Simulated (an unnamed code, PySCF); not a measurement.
# What r²SCAN cost for C3H9GeNSi

C3H9GeNSi (SMILES N#CC[CH]([SiH3])[GeH3]) has 15 atoms, and is taken here as neutral and with spin multiplicity 1.

Neighbour distances include: Ge–C 1.98 Å, Si–C 1.91 Å, C–N 1.14 Å, C–C 1.44 to 1.53 Å. Single points, computed with the unnamed code. Hardware for each run: 4 threads of an Arm Neoverse V1.
- r²SCAN-D4 (def2-SVP, 151 functions; no search from other starts): 2.3 s; energy −2540.32592 hartree
- HF (STO-3G, 56 functions): 0.26 s; energy −2508.56618 hartree

No cost ratio is given, since the runs differ in settings.

Another geometry was used too. Neighbour distances include: Ge–C 1.98 Å, Si–C 1.89 Å, C–N 1.16 Å, C–C 1.46 to 1.54 Å. TDDFT calculation with polarisability, run with PySCF 2.14.0 (with in-house routines). Settings: def2-SVPD (214 functions); density fitting; continuum solvent, acetonitrile; CAM-B3LYP (6 singlets). Result: lowest singlet excitation 7.52 eV, HOMO–LUMO gap 10.63 eV.

The r²SCAN-D4/def2-SVP run was launched with `dft run input.yaml --threads 4 --pin off --max-ram 7830MiB --events-out events.jsonl --progress --plain --runs-dir runs`.

Times are wall-clock times, each measured once on a host shared with other jobs, which makes it rough. The times of the unnamed code are those of a development build of December 2026. Unless noted, its times include a search for a lower state from other starts. Results belong to these settings; their convergence is not shown here.
